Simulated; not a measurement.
What r²SCAN and PBE0 cost for C4H4B2F2

C4H4B2F2 (SMILES BC=CC#CB(F)F) has 12 atoms, and is taken here as neutral and with spin multiplicity 3, which need not be its ground state. A run at the PBE0/def2-SVPD level (198 basis functions) took 6.6 s, on 4 threads of an Arm Neoverse V1. Every run below took under ten seconds.

Neighbour distances include: B–F 1.32 Å, C–C 1.22 to 1.42 Å, B–C 1.52 to 1.54 Å, C–H 1.10 Å. Single point, run with an electronic-structure code. Settings: def2-SVPD (198 functions); unrestricted. PBE0 took 6.6 s on 4 threads of an Arm Neoverse V1. Result: energy −403.41301 hartree.

Another geometry was used too. Neighbour distances include: B–F 1.32 Å, C–C 1.21 to 1.40 Å, B–C 1.51 to 1.55 Å, C–H 1.08 to 1.09 Å. Single point, run with an electronic-structure code. Settings: def2-SVP (132 functions); unrestricted; no search from other starts. r²SCAN-D4 took 3.9 s on 4 threads of an Arm Neoverse V1. Result: energy −403.63480 hartree.

The PBE0/def2-SVPD run was launched with:
    dft run input.yaml --threads 4 --pin off --max-ram 7830MiB --events-out events.jsonl --progress --plain --runs-dir runs

Each time is the wall time of a single run on a shared host, where other jobs can slow it. The times of the program are those of a development build of December 2026. Unless noted, its times include a search for a lower state from other starts. The results hold for the settings shown, and need not be converged.
